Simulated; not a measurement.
# C5H9Ga: results and run times by method

C5H9Ga has 15 atoms, and is taken here as neutral and with spin multiplicity 1. A run at the CCSD(T)/def2-SVP level (147 basis functions) took 2.0 min, on 2 threads of an Intel Xeon at 2.5 GHz (Skylake/Cascade Lake). Every run below took under five minutes.

Neighbour distances: Ga–C 1.96 Å, C–C 1.32 to 1.50 Å, Ga–H 1.57 Å, C–H 1.10 Å. Single points, computed with an electronic-structure code. Each one ran with 2 threads of an Intel Xeon at 2.5 GHz (Skylake/Cascade Lake).
- MP2 (def2-TZVPP, 329 functions; 14 frozen orbitals): 53 s; energy −2118.89627 hartree, correlation energy −1.05665 hartree
- CCSD(T) (def2-SVP, 147 functions; 14 frozen orbitals): 2.0 min; energy −2118.35723 hartree, correlation energy −0.97974 hartree

No ratio is drawn from the two times, since the runs differ in settings.

The CCSD(T)/def2-SVP run was launched with `dft run input.yaml --threads 2 --pin off --max-ram 5220MiB --events-out events.jsonl --progress --plain --runs-dir runs`.

Times are wall-clock times, each measured once on a host shared with other jobs, which makes it rough. The program was a development build of December 2026, and later builds may differ in speed. Unless noted, its times include a search for a lower state from other starts. Results belong to these settings; their convergence is not shown here.
